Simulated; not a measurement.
# The cost of calculations on C7H12F4O3S

C7H12F4O3S (SMILES CC(C)(C)OS(=O)(=O)CC(F)(F)C(F)F) has 27 atoms, and is taken here as neutral and with spin multiplicity 3, which need not be its ground state. A run at the PBE0-D4/def2-SVP level (274 basis functions) took 28 s, on 4 threads of an Intel Xeon at 2.6 GHz. Every run below took under a minute.

Neighbour distances include: S–O 1.46 to 1.62 Å, C–S 1.80 Å, C–F 1.35 to 1.37 Å, C–O 1.49 Å. Single points, computed with an electronic-structure code. Settings: def2-SVP (274 functions); unrestricted; no search from other starts. Each one ran with 4 threads of an Intel Xeon at 2.6 GHz.

| Method | Energy (hartree) | Wall time | Notes |
| --- | --- | --- | --- |
| PBE-D4 | −1294.99881 | 13 s | started from an earlier run |
| PBE0-D4 | −1295.03081 | 28 s |  |

No cost ratio is given, since the runs differ in settings.

The PBE0-D4 run was launched with `dft run in.yaml --threads 4 --pin off --events-out ev --progress --plain --max-ram 6963MiB`.

Each time is the wall time of a single run on a shared host, where other jobs can slow it. The program was a development build of December 2026, and later builds may differ in speed. Results belong to these settings; their convergence is not shown here.
